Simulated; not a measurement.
# The cost of calculations on C4H5ClO

C4H5ClO (SMILES CC1OC=C1Cl) has 11 atoms, and is taken here as neutral and with spin multiplicity 1. A run at the r²SCAN-D4/def2-SVP level (113 basis functions) needed 2.1 s, on 2 threads of an Arm Neoverse V2. Every run below took under ten seconds.

Neighbour distances: C–Cl 1.70 Å, C–O 1.38 to 1.45 Å, C–C 1.34 to 1.51 Å, C–H 1.07 to 1.09 Å. Single points, run with an electronic-structure code. Each one ran with 2 threads of an Arm Neoverse V2.

| Method | Basis | Energy (hartree) | Wall time | Notes |
| --- | --- | --- | --- | --- |
| r²SCAN-D4 | def2-SVP (113 functions) | −690.31021 | 2.1 s | no search from other starts |
| HF | STO-3G (39 functions) | −680.88293 | 0.16 s |  |

No ratio is drawn from the two times, since the runs differ in settings.

The r²SCAN-D4/def2-SVP run was launched with `dft run input.yaml --threads 2 --pin off --max-ram 4350MiB --events-out events.jsonl --progress --plain --runs-dir runs`.

Each time is the wall time of a single run on a shared host, where other jobs can slow it. The times of the program are those of a development build of December 2026. Unless noted, its times include a search for a lower state from other starts. Results belong to these settings; their convergence is not shown here.
